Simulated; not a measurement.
# AgSnSiH4: results and run times by method

AgSnSiH4 has 7 atoms, and is taken here as neutral and with spin multiplicity 2. A run at the r²SCAN-D4/def2-SVP level (95 basis functions) took 3.6 s, on 2 threads of an Intel Xeon at 2.7 GHz.

Neighbour distances include: Ag–Sn 3.52 Å, Sn–Si 2.67 Å, Ag–Si 2.48 Å, Sn–H 1.83 Å. Single points, run with an electronic-structure code. Settings: unrestricted. Hardware for each run: 2 threads of an Intel Xeon at 2.7 GHz.
- r²SCAN-D4 (def2-SVP, 95 functions; no search from other starts; core potential): 3.6 s; energy −653.06830 hartree
- HF (STO-3G, 67 functions): 38 s; energy −11397.69654 hartree

No ratio is drawn from the two times, since the runs differ in settings. ⟨S²⟩ of the unrestricted determinant reaches 1.54, against 0.75 for a pure spin state.

The r²SCAN-D4/def2-SVP run was launched with `dft run input.yaml --threads 2 --pin off --max-ram 4350MiB --events-out events.jsonl --progress --plain --runs-dir runs`.

Times are wall-clock times, each measured once on a host shared with other jobs, which makes it rough. The times of the program are those of a development build of December 2026. Unless noted, its times include a search for a lower state from other starts. Results belong to these settings; their convergence is not shown here.
